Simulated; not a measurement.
# C2H5BSe at 2 levels of theory: results, times and hardware

C2H5BSe has 9 atoms, and is taken here as neutral and with spin multiplicity 3, which need not be its ground state. A run at the revPBE0-D4/def2-mTZVPP level (118 basis functions) took 9.5 s, on 2 threads of an Arm Neoverse V1. Every run below took under a minute.

Neighbour distances include: C–Se 1.76 Å, B–Se 2.55 Å, B–C 1.53 to 1.57 Å, C–H 1.09 to 1.10 Å. Single point with forces, computed with an electronic-structure code. Settings: def2-mTZVPP (118 functions); unrestricted; density fitting. revPBE0-D4 took 9.5 s on 2 threads of an Arm Neoverse V1. Result: energy −2505.36507 hartree, dipole 0.81 D.

Another geometry was used too. Neighbour distances include: C–Se 1.83 Å, B–Se 2.38 Å, B–C 1.46 to 1.99 Å, C–H 0.88 to 1.21 Å. The geometry need not be a minimum. Single point with forces, computed with an electronic-structure code. Settings: cc-pVTZ (203 functions); unrestricted. revPBE-D3(BJ) took 36 s on 2 threads of an Arm Neoverse V1. Result: energy −2505.29485 hartree, dipole 1.35 D.

The revPBE0-D4/def2-mTZVPP run was launched with `dft run in.yaml --threads 2 --pin off --events-out ev --progress --plain --max-ram 4352MiB`.

Each time is the wall time of a single run on a host shared with other jobs, which makes it rough. The program was a development build of December 2026, and later builds may differ in speed. Unless noted, its times include a search for a lower state from other starts. The results hold for the settings shown, and need not be converged.
